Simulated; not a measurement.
# What LDA and CCSD(T) cost for C3H6Si

C3H6Si (SMILES C[SiH]1C=C1) has 10 atoms, and is taken here as neutral and with spin multiplicity 1. A run at the CCSD(T)/def2-TZVPP level (219 basis functions) took 90 s, on 2 threads of an Arm Neoverse V1. Every run below took under five minutes.

Neighbour distances: Si–C 1.81 to 1.86 Å, C–C 1.33 Å, Si–H 1.49 Å, C–H 1.08 to 1.09 Å. Single points, run with an electronic-structure code. Each run used 2 threads of an Arm Neoverse V1.

| Method | Basis | Energy (hartree) | Correlation energy (hartree) | HOMO–LUMO gap (eV) | Dipole (D) | Wall time | Notes |
| --- | --- | --- | --- | --- | --- | --- | --- |
| LDA | def2-TZVPP (219 functions) | −405.13221 | – | 4.70 | – | 1.6 s |  |
| revPBE-D4 | def2-TZVPP (219 functions) | −407.33990 | – | 4.90 | – | 2.7 s |  |
| B97M-V | def2-TZVPP (219 functions) | −407.34608 | – | 5.46 | – | 11 s |  |
| r²SCAN-D4 | def2-TZVPP (219 functions) | −407.31304 | – | 5.33 | 0.69 | 5.5 s | also forces |
| HSE06-D4 | def2-TZVPP (219 functions) | −407.13372 | – | 6.30 | – | 3.7 s |  |
| LC-ωPBE | def2-TZVPP (219 functions) | −407.23808 | – | 12.11 | – | 3.2 s |  |
| PBE0-D4 | def2-TZVPP (219 functions) | −407.14806 | – | 7.09 | – | 3.6 s |  |
| PBE-QIDH | def2-TZVPP (219 functions) | −407.03731 | – | – | – | 7.0 s | 8 frozen orbitals |
| MP2 | def2-QZVPP (421 functions) | −406.68499 | −0.64999 | – | – | 31 s | 8 frozen orbitals |
| RPA@PBE | def2-TZVPP (219 functions) | −407.01962 | −1.04050 | – | – | 6.0 s | 8 frozen orbitals |
| CCSD(T) | def2-TZVPP (219 functions) | −406.69968 | −0.67902 | – | – | 90 s | 8 frozen orbitals |

On like hardware and at like settings, PBE-QIDH/def2-TZVPP took about 4.5 times as long as LDA/def2-TZVPP, RPA@PBE/def2-TZVPP about 3.9 times and CCSD(T)/def2-TZVPP about 58 times. No ratio to LDA/def2-TZVPP is drawn for r²SCAN-D4/def2-TZVPP or MP2/def2-QZVPP, since the runs differ in settings.

The CCSD(T)/def2-TZVPP run was launched with `dft run in.yaml --threads 2 --pin off --events-out ev --progress --plain --max-ram 4352MiB`.

Times are wall-clock times, each measured once on a host shared with other jobs, which makes it rough. The times of the program are those of a development build of December 2026. Unless noted, its times include a search for a lower state from other starts. Results belong to these settings; their convergence is not shown here.
